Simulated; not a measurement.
# CHGeNaSi: results and run times by method

CHGeNaSi (SMILES [Na][SiH]=[C]=[Ge]) has 5 atoms, and is taken here as neutral and with spin multiplicity 1. A run at the r²SCAN-D4/def2-SVP level (84 basis functions) needed 2.7 s, on 2 threads of an Intel Xeon at 2.5 GHz (Skylake/Cascade Lake). Every run below took under ten seconds.

Neighbour distances: Ge–C 1.77 Å, Na–Si 2.76 Å, Si–C 1.77 Å, Si–H 1.51 Å. Single points, computed with an electronic-structure code. Each run used 2 threads of an Intel Xeon at 2.5 GHz (Skylake/Cascade Lake).

| Method | Basis | Energy (hartree) | Wall time | Notes |
| --- | --- | --- | --- | --- |
| r²SCAN-D4 | def2-SVP (84 functions) | −2566.87827 | 2.7 s | no search from other starts |
| HF | STO-3G (42 functions) | −2534.97913 | 0.63 s |  |

No ratio is drawn from the two times, since the runs differ in settings.

The r²SCAN-D4/def2-SVP run was launched with `dft run input.yaml --threads 2 --pin off --max-ram 4350MiB --events-out events.jsonl --progress --plain --runs-dir runs`.

Times are wall-clock times, each measured once on a host shared with other jobs, which makes it rough. The times of the program are those of a development build of December 2026. Unless noted, its times include a search for a lower state from other starts. The results hold for the settings shown, and need not be converged.
